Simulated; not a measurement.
# The cost of calculations on C9H7N

C9H7N (SMILES c1ccc2cnccc2c1) has 17 atoms, and is taken here as neutral and with spin multiplicity 3, which need not be its ground state. A run at the CCSD(T)/def2-SVP level (175 basis functions) took 4.2 min, on 4 threads of an Intel Xeon Platinum 8488C (Sapphire Rapids).

Neighbour distances: C–N 1.30 to 1.38 Å, C–C 1.37 to 1.45 Å, C–H 1.09 to 1.10 Å. Single points, run with an electronic-structure code. Settings: unrestricted. Each one ran with 4 threads of an Intel Xeon Platinum 8488C (Sapphire Rapids).
- MP2 (def2-TZVPP, 408 functions; 10 frozen orbitals): 72 s; energy −400.93628 hartree, correlation energy −1.53280 hartree
- CCSD(T) (def2-SVP, 175 functions; 10 frozen orbitals): 4.2 min; energy −400.37097 hartree, correlation energy −1.40223 hartree

No ratio is drawn from the two times, since the runs differ in settings. ⟨S²⟩ of the unrestricted determinant reaches 2.35, against 2.00 for a pure spin state.

Another geometry was used too. Neighbour distances: C–N 1.31 to 1.36 Å, C–C 1.37 to 1.42 Å, C–H 1.08 to 1.09 Å. Single point with forces, run with an electronic-structure code. Settings: def2-TZVP (352 functions); unrestricted. B3LYP-D4 took 49 s on 4 threads of an Intel Xeon Platinum 8259CL (Cascade Lake). Result: energy −401.99120 hartree, dipole 2.56 D.

The CCSD(T)/def2-SVP run was launched with `dft run input.yaml --threads 4 --pin off --max-ram 8700MiB --events-out events.jsonl --progress --plain --runs-dir runs`.

Each time is the wall time of a single run on a shared host, where other jobs can slow it. The program was a development build of December 2026, and later builds may differ in speed. Unless noted, its times include a search for a lower state from other starts. Results belong to these settings; their convergence is not shown here.
